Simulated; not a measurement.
Timings for CH4BClSi: PBE, CCSD(T) and more

CH4BClSi has 8 atoms, and is taken here as neutral and with spin multiplicity 1. A run at the CCSD(T)/def2-TZVPP level (202 basis functions) needed 66 s, on 2 threads of an Arm Neoverse V2. Every run below took under five minutes.

Neighbour distances include: C–Cl 1.67 Å, B–Cl 2.17 Å, B–Si 1.85 Å, Si–H 1.75 Å. Single points, computed with an electronic-structure code. Settings: def2-TZVPP (202 functions). Each one ran with 2 threads of an Arm Neoverse V2.

Method     Energy (hartree)  Correlation energy (hartree)  HOMO–LUMO gap (eV)  Wall time  Notes
PBE-D4     −814.49493        –                             –                   2.4 s
r²SCAN-D4  −814.81220        –                             –                   4.8 s
B3LYP-D4   −814.96195        –                             –                   3.1 s
PBE0-D4    −814.55305        –                             2.96                3.2 s
ωB97M-V    −814.81609        –                             –                   10 s
CCSD(T)    −813.80746        −0.69013                      –                   66 s       12 frozen orbitals

On like hardware and at like settings, r²SCAN-D4 took about 2.0 times as long as PBE-D4, ωB97M-V about 4.2 times and CCSD(T) about 27 times.

The CCSD(T) run was launched with:
    dft run in.yaml --threads 2 --pin off --events-out ev --progress --plain --max-ram 4352MiB

Each time is the wall time of a single run on a host shared with other jobs, which makes it rough. The times of the program are those of a development build of December 2026. Unless noted, its times include a search for a lower state from other starts. The results hold for the settings shown, and need not be converged.
